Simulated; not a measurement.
# Timings for CaSiN2: PBE, G₀W₀@PBE and more

The system is a crystal of composition CaSiN2. A run at the G₀W₀@PBE level (4 atoms, 6×6×2 k mesh) finished in 12 min, on 2 threads of an Arm Neoverse N1.

Cell: 4 atoms, space group P3m1, edges of 3.183, 3.183 and 5.938 Å, angles of 90°, 90° and 120°, 13.02 Å³ per atom. Single points, computed with an electronic-structure code. Settings: no spin polarisation.
- PBE (plane waves to 420 eV with PAW; 12×12×4 mesh; also forces, stress, bands on a path and fields on a grid): 4.3 s on 2 threads of an Intel Xeon Platinum 8488C (Sapphire Rapids); gap 0.82 eV, pressure 3.1 GPa, largest force 0.431 eV/Å
- r²SCAN (plane waves to 500 eV with PAW; 12×12×4 mesh; also forces, stress, bands on a path and fields on a grid): 13 s on 2 threads of an Intel Xeon Platinum 8488C (Sapphire Rapids); gap 1.16 eV, pressure 0.0 GPa, largest force 0.004 eV/Å
- HSE06 (plane waves to 420 eV with PAW; 6×6×4 mesh; also forces, stress, bands on a path and fields on a grid): 76 s on 2 threads of an Intel Xeon Platinum 8488C (Sapphire Rapids); gap 1.94 eV, pressure −0.8 GPa, largest force 0.190 eV/Å
- G₀W₀@HSE06 (plane waves to 420 eV with PAW; 6×6×2 mesh; 195 empty bands; screening to 140 eV; contour deformation): 4.6 min on 2 threads of an Arm Neoverse N1; gap 2.42 eV
- G₀W₀@LDA (plane waves to 420 eV with PAW; 6×6×2 mesh; 195 empty bands; screening to 140 eV; contour deformation): 2.6 min on 2 threads of an Arm Neoverse N1; gap 1.90 eV
- G₀W₀@PBE (plane waves to 420 eV with PAW; 6×6×2 mesh; 359 empty bands; screening to 210 eV; contour deformation): 12 min on 2 threads of an Arm Neoverse N1; gap 1.95 eV

No ratio to PBE is drawn for the higher levels, since the runs differ in hardware or settings. The 2.42 eV of G₀W₀@HSE06 is a quasiparticle gap; its starting point has 1.94 eV.

The G₀W₀@PBE run was launched with `dft run input.yaml --threads 2 --pin off --max-ram 3686MiB --backend cpu --events-out ev --progress --plain --runs-dir out`.

Each time is the wall time of a single run on a host shared with other jobs, which makes it rough. The times of the program are those of a development build of December 2026. Gaps are read on the k mesh, which can miss the band edges. The results hold for the settings shown, and need not be converged.
